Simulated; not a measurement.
# What PBE and B3LYP cost for CrN2O8

CrN2O8 has 11 atoms, and is taken here as neutral and with spin multiplicity 1. A geometry optimisation at the B3LYP-D4/def2-TZVP level (355 basis functions) needed 4.7 min, on 4 threads of an Arm Neoverse N1.

Neighbour distances at the start: Cr–O 1.56 to 2.10 Å, Cr–N 2.50 Å, N–O 1.19 to 1.46 Å. Geometry optimisations, run with an electronic-structure code.
- PBE-D4 (def2-SVP, 171 functions): 38 s on 4 threads of an Arm Neoverse V1; energy −1754.08122 hartree, dipole 1.25 D
- r²SCAN-D4 (def2-TZVP, 355 functions): 4.2 min on 4 threads of an Arm Neoverse N1; energy −1755.59746 hartree, dipole 1.94 D
- HF (def2-SVP, 171 functions): 3.0 min on 4 threads of an Arm Neoverse V1; energy −1749.89487 hartree, dipole 1.66 D
- B3LYP-D4 (def2-TZVP, 355 functions): 4.7 min on 4 threads of an Arm Neoverse N1; energy −1755.90156 hartree, dipole 2.27 D
- PBE0-D4 (def2-TZVP, 355 functions): 5.1 min on 4 threads of an Intel Xeon at 2.5 GHz (Skylake/Cascade Lake); energy −1754.91262 hartree, dipole 2.53 D

No ratio to PBE-D4/def2-SVP is drawn for r²SCAN-D4/def2-TZVP, B3LYP-D4/def2-TZVP or PBE0-D4/def2-TZVP, since the runs differ in hardware and settings.

The B3LYP-D4/def2-TZVP run was launched with `dft run input.yaml --threads 4 --pin off --max-ram 10240MiB --backend cpu --events-out ev --progress --plain --runs-dir out`.

Each time is the wall time of a single run on a host shared with other jobs, which makes it rough. The program was a development build of December 2026, and later builds may differ in speed. Unless noted, its times include a search for a lower state from other starts. The results hold for the settings shown, and need not be converged.
